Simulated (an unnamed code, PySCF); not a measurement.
# C2H5FOSi at 13 levels of theory: results, times and hardware

C2H5FOSi (SMILES CC(=O)[SiH2]F) has 10 atoms, and is taken here as neutral and with spin multiplicity 1. A run at the CCSD(T)/def2-TZVPP level (236 basis functions) finished in 2.4 min in the unnamed code, on 4 threads of an Arm Neoverse V1.

Neighbour distances include: Si–F 1.60 Å, Si–C 1.92 Å, C–O 1.21 Å, C–C 1.50 Å. Single points, computed with the unnamed code. Hardware for each run: 4 threads of an Arm Neoverse V1.

| Method | Basis | Energy (hartree) | Correlation energy (hartree) | HOMO–LUMO gap (eV) | Dipole (D) | Wall time | Notes |
| --- | --- | --- | --- | --- | --- | --- | --- |
| BLYP-D4 | def2-TZVPP (236 functions) | −543.90520 | – | 3.21 | – | 1.9 s |  |
| revPBE-D4 | def2-TZVPP (236 functions) | −543.82412 | – | 3.17 | – | 1.9 s |  |
| B97M-V | def2-TZVPP (236 functions) | −543.81376 | – | 3.82 | – | 8.5 s |  |
| r²SCAN-D4 | def2-TZVPP (236 functions) | −543.79521 | – | 3.60 | 1.48 | 4.8 s | also forces |
| HSE06-D4 | def2-TZVPP (236 functions) | −543.53582 | – | 4.94 | – | 3.0 s |  |
| PBE0-D4 | def2-TZVPP (236 functions) | −543.55485 | – | 5.74 | – | 2.8 s |  |
| r²SCAN0-D4 | def2-TZVPP (236 functions) | −543.75627 | – | 6.03 | – | 4.7 s |  |
| PBE-QIDH | def2-TZVPP (236 functions) | −543.43050 | – | – | – | 5.5 s | 9 frozen orbitals |
| MP2 | def2-QZVPP (448 functions) | −543.07721 | −1.00126 | – | – | 21 s | 9 frozen orbitals |
| RPA@PBE | def2-TZVPP (236 functions) | −543.48081 | −1.49211 | – | – | 5.5 s | 9 frozen orbitals |
| CCSD(T) | def2-TZVPP (236 functions) | −543.05006 | −0.99534 | – | – | 2.4 min | 9 frozen orbitals |

On like hardware and at like settings, PBE-QIDH/def2-TZVPP took about 2.8 times as long as BLYP-D4/def2-TZVPP, RPA@PBE/def2-TZVPP about 2.8 times and CCSD(T)/def2-TZVPP about 72 times. No ratio to BLYP-D4/def2-TZVPP is drawn for r²SCAN-D4/def2-TZVPP or MP2/def2-QZVPP, since the runs differ in settings.

Another geometry was used too. Neighbour distances include: Si–F 1.63 Å, Si–C 1.92 Å, C–O 1.21 Å, C–C 1.50 Å. NMR calculations, run with PySCF 2.14.0 (with in-house routines). Settings: pcSseg-2 (257 functions); density fitting. Each one ran with 1 thread of an Arm Neoverse V2.

| Method | Mean C shielding (ppm) | Mean H shielding (ppm) | HOMO–LUMO gap (eV) |
| --- | --- | --- | --- |
| PBE | 32.9 | 27.64 | 3.15 |
| PBE0 | 37.5 | 27.78 | 5.72 |

The CCSD(T)/def2-TZVPP run was launched with `dft run in.yaml --threads 4 --pin off --events-out ev --progress --plain --max-ram 10444MiB`.

Each time is the wall time of a single run on a host shared with other jobs, which makes it rough. The times of the unnamed code are those of a development build of December 2026. Unless noted, its times include a search for a lower state from other starts. The results hold for the settings shown, and need not be converged.
